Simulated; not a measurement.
# Timings for C2H3AuClN: PBE, CCSD(T) and more

C2H3AuClN has 8 atoms, and is taken here as neutral and with spin multiplicity 1. A run at the CCSD(T)/def2-TZVP level (188 basis functions) took 1.9 min, on 4 threads of an Arm Neoverse V1, building on an earlier run. Every run below took under five minutes.

Neighbour distances: Au–Cl 2.27 Å, Au–C 1.91 Å, C–N 1.17 to 1.41 Å, C–H 1.10 Å. Single points, computed with an electronic-structure code. Settings: def2-TZVP (188 functions); no search from other starts; core potential; started from an earlier run. Each run used 4 threads of an Arm Neoverse V1.

| Method | Energy (hartree) | Correlation energy (hartree) | HOMO–LUMO gap (eV) | Wall time | Notes |
| --- | --- | --- | --- | --- | --- |
| LDA | −725.98682 | – | 4.00 | 1.1 s |  |
| PBE-D4 | −728.52081 | – | 4.03 | 1.6 s |  |
| r²SCAN-D4 | −728.77847 | – | 4.48 | 3.7 s |  |
| HF | −726.33224 | – | 12.04 | 1.3 s |  |
| HSE06-D4 | −728.49602 | – | 5.32 | 2.5 s |  |
| LC-ωPBE | −728.61892 | – | 10.78 | 2.1 s |  |
| ωB97X-V | −728.67426 | – | 10.36 | 7.0 s |  |
| RPA@PBE | −727.93573 | −1.67489 | – | 4.3 s | 8 frozen orbitals |
| CCSD(T) | −727.51327 | −1.18103 | – | 1.9 min | 8 frozen orbitals |

No ratio to PBE-D4 is drawn for the higher levels, because of a start from an earlier run.

The CCSD(T) run was launched with `dft run in.yaml --threads 4 --pin off --events-out ev --progress --plain --max-ram 3916MiB`.

Times are wall-clock times, each measured once on a host shared with other jobs, which makes it rough. The times of the program are those of a development build of December 2026. Results belong to these settings; their convergence is not shown here.
